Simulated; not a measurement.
# What PBE and r²SCAN cost for MnBr4

The system is a crystal of composition MnBr4. A run at the r²SCAN level (5 atoms, 6×6×6 k mesh) needed 5.8 min, on 1 thread of an Arm Neoverse N1.

Cell: 5 atoms, space group I-4m2, edges of 7.367 Å, angles of 119.1°, 119.1° and 91.6°, 57.31 Å³ per atom. Single points with forces, stress and populations, run with an electronic-structure code. Settings: a 6×6×6 k mesh; spin-polarised. Hardware for each run: 1 thread of an Arm Neoverse N1.
- PBE (plane waves to 420 eV with PAW; also bands on a path, DOS and Bader charges): 10 min; no gap, pressure 0.0 GPa, largest force 0.005 eV/Å, net moment 3.00 μB
- r²SCAN (plane waves to 500 eV with PAW): 5.8 min; no gap, pressure 0.0 GPa, largest force 0.102 eV/Å, net moment 3.00 μB

No cost ratio is given, since the runs differ in settings.

The r²SCAN run was launched with `dft run input.yaml --threads 1 --pin off --max-ram 2560MiB --backend cpu --events-out ev --progress --plain --runs-dir out`.

Times are wall-clock times, each measured once on a shared host, where other jobs can slow it. The times of the program are those of a development build of December 2026. With spin, its times can include a search for a lower state. Some runs may not have reached the lowest state. The results hold for the settings shown, and need not be converged.
